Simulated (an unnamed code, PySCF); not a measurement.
What r²SCAN cost for C2H10O2SSi2

C2H10O2SSi2 (SMILES [SiH3]O[SiH2]OCCS) has 17 atoms, and is taken here as neutral and with spin multiplicity 1. An NMR calculation at the PBE0/pcSseg-1 level (190 basis functions) finished in PySCF.

Neighbour distances include: C–S 1.82 Å, Si–O 1.61 to 1.62 Å, C–O 1.39 Å, C–C 1.52 Å. Single points, computed with the unnamed code. Each one ran with 4 threads of an Arm Neoverse V1.

Method     Basis                     Energy (hartree)  Wall time  Notes
r²SCAN-D4  def2-SVP (160 functions)  −1209.26370       2.4 s      no search from other starts
HF         STO-3G (57 functions)     −1192.75574       0.24 s

No ratio is drawn from the two times, since the runs differ in settings.

Another geometry was used too. Neighbour distances include: Si–O 1.62 Å, C–S 1.82 Å, C–O 1.40 Å, C–C 1.52 Å. NMR calculation with field gradients and fields on a grid, computed with PySCF 2.14.0 (with in-house routines). Settings: pcSseg-1 (190 functions); density fitting; PBE0. Result: mean C shielding 136.1 ppm, mean H shielding 27.54 ppm, HOMO–LUMO gap 6.80 eV.

The r²SCAN-D4/def2-SVP run was launched with:
    dft run input.yaml --threads 4 --pin off --max-ram 7830MiB --events-out events.jsonl --progress --plain --runs-dir runs

Each time is the wall time of a single run on a shared host, where other jobs can slow it. The unnamed code was a development build of December 2026, and later builds may differ in speed. Unless noted, its times include a search for a lower state from other starts. The results hold for the settings shown, and need not be converged.
